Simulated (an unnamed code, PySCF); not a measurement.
# The cost of calculations on C5H2N2

C5H2N2 (SMILES N#CC1=CC1C#N) has 9 atoms, and is taken here as neutral and with spin multiplicity 1. A TDDFT calculation at the PBE0/def2-SVPD level (156 basis functions) finished in PySCF.

Neighbour distances: C–N 1.14 to 1.15 Å, C–C 1.31 to 1.53 Å, C–H 1.06 to 1.09 Å. Single points, computed with the unnamed code. Each run used 2 threads of an Intel Xeon at 2.7 GHz.

| Method | Basis | Energy (hartree) | Wall time | Notes |
| --- | --- | --- | --- | --- |
| r²SCAN-D4 | def2-SVP (108 functions) | −300.69848 | 2.0 s | no search from other starts |
| HF | STO-3G (37 functions) | −295.49538 | 0.32 s |  |

No ratio is drawn from the two times, since the runs differ in settings.

Another geometry was used too. Neighbour distances: C–N 1.13 to 1.19 Å, C–C 1.31 to 1.58 Å, C–H 1.05 to 1.11 Å. The geometry need not be a minimum. TDDFT calculation with polarisability, run with PySCF 2.14.0 (with in-house routines). Settings: def2-SVPD (156 functions); density fitting; PBE0 (5 singlets). Result: lowest singlet excitation 4.41 eV, HOMO–LUMO gap 5.81 eV.

The r²SCAN-D4/def2-SVP run was launched with `dft run input.yaml --threads 2 --pin off --max-ram 4350MiB --events-out events.jsonl --progress --plain --runs-dir runs`.

Times are wall-clock times, each measured once on a host shared with other jobs, which makes it rough. The times of the unnamed code are those of a development build of December 2026. Unless noted, its times include a search for a lower state from other starts. Results belong to these settings; their convergence is not shown here.
